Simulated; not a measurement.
# CH4BrSi at 4 levels of theory: results, times and hardware

CH4BrSi (SMILES [CH2-][SiH2]Br) has 7 atoms, and is taken here with a charge of −1 and with spin multiplicity 1. A run at the CCSD(T)/def2-SVPD level (117 basis functions) finished in 19 s, on 2 threads of an Intel Xeon at 2.5 GHz (Skylake/Cascade Lake). Every run below took under a minute.

Neighbour distances: Si–Br 2.52 Å, Si–C 1.75 Å, Si–H 1.50 Å, C–H 1.10 Å. Single points, run with an electronic-structure code. Each one ran with 2 threads of an Intel Xeon at 2.5 GHz (Skylake/Cascade Lake).

| Method | Basis | Energy (hartree) | Correlation energy (hartree) | HOMO–LUMO gap (eV) | Wall time | Notes |
| --- | --- | --- | --- | --- | --- | --- |
| PBE0 | def2-TZVPD (173 functions) | −2903.76542 | – | 4.32 | 9.0 s | also forces |
| MP2 | def2-TZVPPD (210 functions) | −2902.19681 | −0.59736 | – | 9.9 s | 15 frozen orbitals |
| CCSD(T) | def2-SVPD (117 functions) | −2901.69979 | −0.55827 | – | 19 s | 15 frozen orbitals |

No ratio to PBE0/def2-TZVPD is drawn for MP2/def2-TZVPPD or CCSD(T)/def2-SVPD, since the runs differ in settings.

Another geometry was used too. Neighbour distances: Si–Br 2.49 Å, Si–C 1.78 Å, Si–H 1.47 Å, C–H 1.09 Å. Single point, computed with an electronic-structure code. Settings: def2-SVPD (117 functions); no search from other starts. r²SCAN-D4 took 3.3 s on 2 threads of an Intel Xeon at 2.5 GHz (Skylake/Cascade Lake). Result: energy −2903.72453 hartree.

The CCSD(T)/def2-SVPD run was launched with `dft run input.yaml --threads 2 --pin off --max-ram 4350MiB --events-out events.jsonl --progress --plain --runs-dir runs`.

Times are wall-clock times, each measured once on a host shared with other jobs, which makes it rough. The times of the program are those of a development build of December 2026. Unless noted, its times include a search for a lower state from other starts. Results belong to these settings; their convergence is not shown here.
